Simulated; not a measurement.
# C6H9BrSn: results and run times by method

C6H9BrSn has 17 atoms, and is taken here with a charge of +1 and with spin multiplicity 2. A run at the PBE0-D4/def2-TZVP level (338 basis functions) finished in 22 s, on one NVIDIA H100 GPU and 2 threads of an AMD EPYC 7R13 (Zen 3).

Neighbour distances: Sn–Br 2.54 Å, Sn–C 2.16 Å, C–C 1.34 Å, C–H 1.10 to 1.11 Å. Single points, computed with an electronic-structure code. Settings: def2-TZVP (338 functions); unrestricted; no search from other starts; core potential. Each run used one NVIDIA H100 GPU and 2 threads of an AMD EPYC 7R13 (Zen 3).

| Method | Energy (hartree) | Wall time | Notes |
| --- | --- | --- | --- |
| PBE-D4 | −3021.53480 | 20 s | started from an earlier run |
| CAM-B3LYP-D4 | −3022.18295 | 23 s | started from an earlier run |
| PBE0-D4 | −3021.64148 | 22 s |  |

No ratio to PBE-D4 is drawn for CAM-B3LYP-D4 or PBE0-D4, because of different settings or a start from an earlier run.

The PBE0-D4 run was launched with `dft run in.yaml --threads 2 --pin off --events-out ev --progress --plain --max-ram 32768MiB --backend cuda --devices 0, --max-vram 18GiB`.

Times are wall-clock times, each measured once on a host shared with other jobs, which makes it rough. Other jobs may have used the GPU too. The program was a development build of December 2026, and later builds may differ in speed. The results hold for the settings shown, and need not be converged.
